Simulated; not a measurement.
# Timings for C6H8: HF and r²SCAN

C6H8 (SMILES CC=C1C=CC1) has 14 atoms, and is taken here as neutral and with spin multiplicity 1. A run at the r²SCAN-D4/def2-SVP level (124 basis functions) took 1.1 s, on 2 threads of an AMD EPYC 9R45 (Zen 5).

Neighbour distances: C–C 1.32 to 1.53 Å, C–H 1.07 to 1.09 Å. Single points, run with an electronic-structure code. Hardware for each run: 2 threads of an AMD EPYC 9R45 (Zen 5).

| Method | Basis | Energy (hartree) | Wall time | Notes |
| --- | --- | --- | --- | --- |
| r²SCAN-D4 | def2-SVP (124 functions) | −233.05722 | 1.1 s | no search from other starts |
| HF | STO-3G (38 functions) | −228.98458 | 0.16 s |  |

No cost ratio is given, since the runs differ in settings.

The r²SCAN-D4/def2-SVP run was launched with `dft run input.yaml --threads 2 --pin off --max-ram 4350MiB --events-out events.jsonl --progress --plain --runs-dir runs`.

Times are wall-clock times, each measured once on a host shared with other jobs, which makes it rough. The program was a development build of December 2026, and later builds may differ in speed. Unless noted, its times include a search for a lower state from other starts. The results hold for the settings shown, and need not be converged.
